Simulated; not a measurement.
# Rb2Mg2BN3 at 2 levels of theory: results, times and hardware

The system is a crystal of composition Rb2Mg2BN3. A run at the r²SCAN level (8 atoms, 6×6×6 k mesh) finished in 28 s, on 1 thread of an Intel Xeon Platinum 8488C (Sapphire Rapids).

Cell: 8 atoms, space group R32, edges of 6.440 Å, angles of 50.9°, 18.54 Å³ per atom. Single points with forces and stress, computed with an electronic-structure code. Settings: a 6×6×6 k mesh; no spin polarisation. Each one ran with 1 thread of an Intel Xeon Platinum 8488C (Sapphire Rapids).

| Method | Basis | Gap (eV) | Pressure (GPa) | Largest force (eV/Å) | Wall time | Notes |
| --- | --- | --- | --- | --- | --- | --- |
| PBE | PAW, 420 eV | none | 0.0 | 0.007 | 2.4 min | also bands on a path, DOS, Bader charges, populations and fields on a grid |
| r²SCAN | PAW, 500 eV | none | −1.7 | 0.178 | 28 s |  |

No cost ratio is given, since the runs differ in settings.

The r²SCAN run was launched with `dft run input.yaml --threads 1 --pin off --max-ram 2560MiB --backend cpu --events-out ev --progress --plain --runs-dir out`.

Each time is the wall time of a single run on a shared host, where other jobs can slow it. The program was a development build of December 2026, and later builds may differ in speed. The results hold for the settings shown, and need not be converged.
